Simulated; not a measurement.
# CHBF2O at 2 levels of theory: results, times and hardware

CHBF2O (SMILES [CH]OB(F)F) has 6 atoms, and is taken here as neutral and with spin multiplicity 1. A run at the r²SCAN-D4/def2-SVP level (75 basis functions) took 1.5 s, on 2 threads of an Intel Xeon at 2.5 GHz (Skylake/Cascade Lake). Every run below took under ten seconds.

Neighbour distances: C–O 1.26 Å, B–F 1.33 Å, B–O 1.30 Å, C–H 1.12 Å. Single points, computed with an electronic-structure code. Each run used 2 threads of an Intel Xeon at 2.5 GHz (Skylake/Cascade Lake).

| Method | Basis | Energy (hartree) | Wall time | Notes |
| --- | --- | --- | --- | --- |
| r²SCAN-D4 | def2-SVP (75 functions) | −338.07220 | 1.5 s | no search from other starts |
| HF | STO-3G (26 functions) | −332.30877 | 0.27 s |  |

No cost ratio is given, since the runs differ in settings.

The r²SCAN-D4/def2-SVP run was launched with `dft run input.yaml --threads 2 --pin off --max-ram 4350MiB --events-out events.jsonl --progress --plain --runs-dir runs`.

Times are wall-clock times, each measured once on a shared host, where other jobs can slow it. The program was a development build of December 2026, and later builds may differ in speed. Unless noted, its times include a search for a lower state from other starts. Results belong to these settings; their convergence is not shown here.
